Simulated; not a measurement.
# The cost of calculations on GaH2BrCl2

GaH2BrCl2 has 6 atoms, and is taken here as neutral and with spin multiplicity 1. A geometry optimisation at the B3LYP/def2-SVP level (110 basis functions) finished in 54 s, on 2 threads of an Arm Neoverse V1. Every run below took under a minute.

Neighbour distances at the start: Ga–Cl 2.15 Å, Br–H 1.50 Å, Ga–H 1.57 Å. No bond of normal length joins GaHCl2 and HBr, which come within 1.87 Å. Geometry optimisation, run with an electronic-structure code. Settings: def2-SVP (110 functions). B3LYP took 54 s on 2 threads of an Arm Neoverse V1. Result: energy −5419.97889 hartree, dipole 3.61 D.

Neighbour distances at the start: Ga–Cl 2.12 to 2.21 Å, Br–H 1.51 Å, Ga–H 1.55 Å. No bond of normal length joins GaHCl2 and HBr, which come within 2.56 Å. Geometry optimisation, computed with an electronic-structure code. Settings: def2-SVP (110 functions). LDA took 14 s on 4 threads of an Arm Neoverse V1. Result: energy −5410.29632 hartree, dipole 1.69 D.

The B3LYP run was launched with `dft run input.yaml --threads 2 --pin off --max-ram 3072MiB --backend cpu --events-out ev --progress --plain --runs-dir out`.

Each time is the wall time of a single run on a host shared with other jobs, which makes it rough. The times of the program are those of a development build of December 2026. Unless noted, its times include a search for a lower state from other starts. The results hold for the settings shown, and need not be converged.
